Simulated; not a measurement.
# How long does PBE0 take for Al2P2H8?

Al2P2H8 has 12 atoms, and is taken here with a charge of +1 and with spin multiplicity 2. A run at the PBE0-D4/def2-TZVP level (196 basis functions) needed 6.5 s, on 4 threads of an Arm Neoverse V2, building on an earlier run. Every run below took under ten seconds.

Neighbour distances: Al–P 2.46 Å, P–H 1.42 Å, Al–H 1.59 Å. Single points, run with an electronic-structure code. Settings: def2-TZVP (196 functions); unrestricted; no search from other starts; started from an earlier run. Each one ran with 4 threads of an Arm Neoverse V2.

| Method | Energy (hartree) | Wall time |
| --- | --- | --- |
| PBE-D4 | −1171.51827 | 4.0 s |
| r²SCAN-D4 | −1172.00461 | 8.5 s |
| PBE0-D4 | −1171.62133 | 6.5 s |

No ratio to PBE-D4 is drawn for r²SCAN-D4 or PBE0-D4, because of a start from an earlier run.

The PBE0-D4 run was launched with `dft run in.yaml --threads 4 --pin off --events-out ev --progress --plain --max-ram 3916MiB`.

Times are wall-clock times, each measured once on a shared host, where other jobs can slow it. The program was a development build of December 2026, and later builds may differ in speed. The results hold for the settings shown, and need not be converged.
